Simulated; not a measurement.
# What PBE and CCSD(T) cost for TaH3

TaH3 has 4 atoms, and is taken here as neutral and with spin multiplicity 7, which need not be its ground state. A run at the CCSD(T)/def2-QZVPP level (171 basis functions) finished in 72 s, on one NVIDIA H100 GPU and 2 threads of an AMD EPYC 7R13 (Zen 3). Every run below took under five minutes.

Neighbour distances: Ta–H 1.81 to 2.07 Å. Single points, computed with an electronic-structure code. Settings: unrestricted; core potential.

| Method | Basis | Energy (hartree) | Correlation energy (hartree) | Wall time | Hardware | Notes |
| --- | --- | --- | --- | --- | --- | --- |
| LDA | def2-SVP (47 functions) | −58.30942 | – | 1.1 s | 1 thread, AMD EPYC 9R45 (Zen 5) |  |
| PBE | def2-SVP (47 functions) | −58.50350 | – | 3.1 s | 1 thread, AMD EPYC 9R45 (Zen 5) |  |
| r²SCAN | def2-SVP (47 functions) | −58.51904 | – | 6.0 s | 1 thread, AMD EPYC 9R45 (Zen 5) |  |
| HF | def2-SVP (47 functions) | −57.87518 | – | 0.33 s | 1 thread, AMD EPYC 9R45 (Zen 5) |  |
| B3LYP | def2-SVP (47 functions) | −58.49452 | – | 0.66 s | 1 thread, AMD EPYC 9R45 (Zen 5) |  |
| PBE0 | def2-SVP (47 functions) | −58.46925 | – | 0.60 s | 1 thread, AMD EPYC 9R45 (Zen 5) |  |
| ωB97M-V | def2-SVP (47 functions) | −58.35813 | – | 4.2 s | 1 thread, AMD EPYC 9R45 (Zen 5) |  |
| B2PLYP | def2-SVP (47 functions) | −58.26367 | – | 0.99 s | 1 thread, AMD EPYC 9R45 (Zen 5) | 4 frozen orbitals |
| RPA@PBE | def2-SVP (47 functions) | −58.06789 | −0.20665 | 5.5 s | 1 thread, AMD EPYC 9R45 (Zen 5) | 4 frozen orbitals |
| CCSD(T) | def2-SVP (47 functions) | −57.97546 | −0.10028 | 3.4 s | 1 thread, AMD EPYC 9R45 (Zen 5) | 4 frozen orbitals |
| CCSD(T) | def2-QZVPP (171 functions) | −58.02456 | −0.13174 | 72 s | 1 × NVIDIA H100 + 2 threads, AMD EPYC 7R13 (Zen 3) | 4 frozen orbitals |
| CCSDT(Q) | def2-SVP (47 functions) | −57.97592 | −0.10074 | 11 s | 1 thread, AMD EPYC 9R45 (Zen 5) | 4 frozen orbitals |

No ratio to PBE/def2-SVP is drawn for the higher levels, because of different hardware or settings or searches for a lower state. CCSDT(Q)/def2-SVP lies 0.46 millihartree below CCSD(T)/def2-SVP.

The CCSD(T)/def2-QZVPP run was launched with `dft run in.yaml --threads 2 --pin off --events-out ev --progress --plain --max-ram 24576MiB --backend cuda --devices 0, --max-vram 18GiB`.

Times are wall-clock times, each measured once on a shared host, where other jobs can slow it. Other jobs may have used the GPU too. The times of the program are those of a development build of December 2026. Unless noted, its times include a search for a lower state from other starts. Results belong to these settings; their convergence is not shown here.
